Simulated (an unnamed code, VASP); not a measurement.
# The cost of calculations on Sr7Hf8O24

The system is a supercell of composition Sr7Hf8O24 with a charge of −1 per cell. A relaxation of the atoms at the HSE06 level (39 atoms, 1×1×1 shifted k mesh) took 17 s in the unnamed code, on one NVIDIA GB200 GPU and 8 threads of an Arm Neoverse V2.

Starting cell: 39 atoms, edges of 8.211 Å, angles of 90°, 14.20 Å³ per atom. Relaxation of the atoms, run with the unnamed code. Further output: populations and analysis of states. Settings: plane waves to 420 eV with PAW; a 1×1×1 shifted k mesh; no spin polarisation; symmetry off. HSE06 took 17 s on one NVIDIA GB200 GPU and 8 threads of an Arm Neoverse V2. Result: no gap.

At one k point in this cell, the results of HSE06 may be off.

Cell: 39 atoms, edges of 8.211 Å, angles of 90°, 14.20 Å³ per atom. Its atoms' positions may differ from those above. Single point with forces, stress and fields on a grid, computed with VASP 6.6.1. Settings: plane waves to 520 eV with PAW (Hf_pv, O, Sr_sv); a 1×1×1 shifted k mesh; no spin polarisation; symmetry off; PBEsol. Result: no gap, largest force 0.104 eV/Å.

The HSE06 run was launched with `dft run in.yaml --threads 8 --pin off --max-ram 118750MiB --runs-dir r --events-out ev --progress --plain --backend cuda --devices 0, --max-vram 170GiB`.

Times are wall-clock times, each measured once on a host shared with other jobs, which makes it rough. Other jobs may have used the GPU too. The times of the unnamed code are those of a development build of December 2026. The 1×1×1 mesh is coarse, and a denser one would cost more. Results belong to these settings; their convergence is not shown here.
